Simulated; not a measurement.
# Timings for C2H3B: PBE, CCSD(T) and more

C2H3B has 6 atoms, and is taken here as neutral and with spin multiplicity 1. A run at the CCSD(T)/def2-TZVPP level (135 basis functions) took 3.7 s, on 2 threads of an Intel Xeon Gold 6455B. Every run below took under ten seconds.

Neighbour distances: C–C 1.34 Å, B–C 1.53 Å, C–H 1.09 Å. Single points, computed with an electronic-structure code. Settings: def2-TZVPP (135 functions). Each one ran with 2 threads of an Intel Xeon Gold 6455B.

| Method | Energy (hartree) | Correlation energy (hartree) | HOMO–LUMO gap (eV) | Wall time | Notes |
| --- | --- | --- | --- | --- | --- |
| PBE-D4 | −102.59603 | – | – | 0.55 s |  |
| r²SCAN-D4 | −102.67427 | – | – | 0.90 s |  |
| B3LYP-D4 | −102.76343 | – | – | 0.65 s |  |
| PBE0-D4 | −102.61073 | – | 3.83 | 0.65 s |  |
| ωB97M-V | −102.70119 | – | – | 1.6 s |  |
| CCSD(T) | −102.50873 | −0.44133 | – | 3.7 s | 3 frozen orbitals |

With matching settings and hardware, CCSD(T) took about 2.2 times as long as ωB97M-V.

The CCSD(T) run was launched with `dft run in.yaml --threads 2 --pin off --events-out ev --progress --plain --max-ram 4352MiB`.

Times are wall-clock times, each measured once on a host shared with other jobs, which makes it rough. The times of the program are those of a development build of December 2026. Unless noted, its times include a search for a lower state from other starts. Results belong to these settings; their convergence is not shown here.
